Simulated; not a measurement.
What PBE and CCSD(T) cost for Na2Li

Na2Li has 3 atoms, and is taken here as neutral and with spin multiplicity 2. A run at the CCSD(T)/def2-TZVPP level (83 basis functions) needed 3.8 s, on 4 threads of an Arm Neoverse V1, building on an earlier run. Every run below took under a minute.

Neighbour distances: Na–Na 3.31 Å, Na–Li 2.99 Å. Single points, computed with an electronic-structure code. Settings: unrestricted. Each run used 4 threads of an Arm Neoverse V1.

Method   Basis                      Energy (hartree)  Correlation energy (hartree)  Wall time  Notes
PBE      def2-TZVP (78 functions)   −331.82724        –                             1.0 s      no search from other starts; started from an earlier run
revPBE   def2-TZVP (78 functions)   −332.00210        –                             0.95 s     no search from other starts; started from an earlier run
r²SCAN   def2-TZVP (78 functions)   −332.00893        –                             4.3 s      no search from other starts; started from an earlier run
HF       6-31G* (50 functions)      −331.12017        –                             0.65 s
HSE06    def2-TZVP (78 functions)   −331.84806        –                             1.2 s      no search from other starts; started from an earlier run
r²SCAN0  def2-TZVP (78 functions)   −331.99526        –                             4.3 s      no search from other starts; started from an earlier run
ωB97X-V  def2-TZVP (78 functions)   −331.99261        –                             11 s       no search from other starts; started from an earlier run
MP2      def2-TZVP (78 functions)   −331.51842        −0.37533                      0.45 s     2 frozen orbitals; no search from other starts; started from an earlier run
RPA@PBE  def2-TZVP (78 functions)   −331.75544        −0.62779                      1.2 s      2 frozen orbitals; no search from other starts; started from an earlier run
CCSD(T)  def2-TZVPP (83 functions)  −331.55532        −0.41155                      3.8 s      2 frozen orbitals; no search from other starts; started from an earlier run

No ratio to PBE/def2-TZVP is drawn for the higher levels, because of different settings or a start from an earlier run. ⟨S²⟩ of the unrestricted determinant reaches 1.08, against 0.75 for a pure spin state. The T1 diagnostic reaches 0.048, so coupled cluster is less dependable here than usual.

The CCSD(T)/def2-TZVPP run was launched with:
    dft run in.yaml --threads 4 --pin off --events-out ev --progress --plain --max-ram 3916MiB

Times are wall-clock times, each measured once on a shared host, where other jobs can slow it. The program was a development build of December 2026, and later builds may differ in speed. Unless noted, its times include a search for a lower state from other starts. The results hold for the settings shown, and need not be converged.
